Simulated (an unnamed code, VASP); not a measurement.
# Timings for Sr33O32: HSE06

The system is a supercell of composition Sr33O32. A run at the HSE06 level (65 atoms, 1×1×1 shifted k mesh) needed 28 s in the unnamed code, on one NVIDIA GB200 GPU and 8 threads of an Arm Neoverse V2.

Cell: 65 atoms, edges of 10.245 Å, angles of 90°, 16.55 Å³ per atom. Single point with forces, populations and analysis of states, run with the unnamed code. Settings: plane waves to 420 eV with PAW; a 1×1×1 shifted k mesh; spin-polarised; symmetry off. HSE06 took 28 s on one NVIDIA GB200 GPU and 8 threads of an Arm Neoverse V2. Result: gap 0.40 eV, largest force 0.076 eV/Å, net moment 2.00 μB.

At one k point in this cell, the results of HSE06 may be off.

Cell: 65 atoms, edges of 10.245 Å, angles of 90°, 16.55 Å³ per atom. Its atoms' positions may differ from those above. Single point with forces, stress and fields on a grid, run with VASP 6.6.1. Settings: plane waves to 520 eV with PAW (O, Sr_sv); a 1×1×1 shifted k mesh; no spin polarisation; symmetry off; PBEsol. Result: pressure 3.2 GPa, largest force 0.127 eV/Å.

The HSE06 run was launched with `dft run in.yaml --threads 8 --pin off --max-ram 118750MiB --runs-dir r --events-out ev --progress --plain --backend cuda --devices 0, --max-vram 170GiB`.

Times are wall-clock times, each measured once on a host shared with other jobs, which makes it rough. Other jobs may have used the GPU too. The times of the unnamed code are those of a development build of December 2026. With spin, its times can include a search for a lower state. Gaps lie between the cell's highest filled and lowest empty level on the k mesh. The results hold for the settings shown, and need not be converged.
